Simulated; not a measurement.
# The cost of calculations on Ru3H6

Ru3H6 has 9 atoms, and is taken here as neutral and with spin multiplicity 3, which need not be its ground state. A run at the RPA@PBE/def2-TZVP level (156 basis functions) needed 8.0 s, on 4 threads of an Arm Neoverse V2, building on an earlier run.

Neighbour distances: Ru–Ru 2.41 to 2.44 Å, Ru–H 1.57 to 1.59 Å. Single points, computed with an electronic-structure code. Settings: unrestricted; no search from other starts. Each one ran with 4 threads of an Arm Neoverse V2.

| Method | Basis | Energy (hartree) | Correlation energy (hartree) | Wall time | Notes |
| --- | --- | --- | --- | --- | --- |
| PBE-D4 | def2-TZVP (156 functions) | −288.34395 | – | 4.4 s | core potential; started from an earlier run |
| r²SCAN-D4 | def2-TZVP (156 functions) | −288.36317 | – | 24 s | core potential; started from an earlier run |
| HF | STO-3G (87 functions) | −13196.47913 | – | 14 s |  |
| B3LYP-D4 | def2-TZVP (156 functions) | −288.33516 | – | 15 s | core potential; started from an earlier run |
| HSE06-D4 | def2-TZVP (156 functions) | −288.16495 | – | 14 s | core potential; started from an earlier run |
| PBE0-D4 | def2-TZVP (156 functions) | −288.16721 | – | 15 s | core potential; started from an earlier run |
| B2PLYP | def2-TZVP (156 functions) | −287.77461 | – | 13 s | no frozen orbitals; core potential; started from an earlier run |
| RPA@PBE | def2-TZVP (156 functions) | −287.71109 | −2.31591 | 8.0 s | no frozen orbitals; core potential; started from an earlier run |

No ratio to PBE-D4/def2-TZVP is drawn for the higher levels, because of a start from an earlier run. ⟨S²⟩ of the unrestricted determinant reaches 5.45, against 2.00 for a pure spin state.

The RPA@PBE/def2-TZVP run was launched with `dft run in.yaml --threads 4 --pin off --events-out ev --progress --plain --max-ram 3916MiB`.

Each time is the wall time of a single run on a shared host, where other jobs can slow it. The program was a development build of December 2026, and later builds may differ in speed. The results hold for the settings shown, and need not be converged.
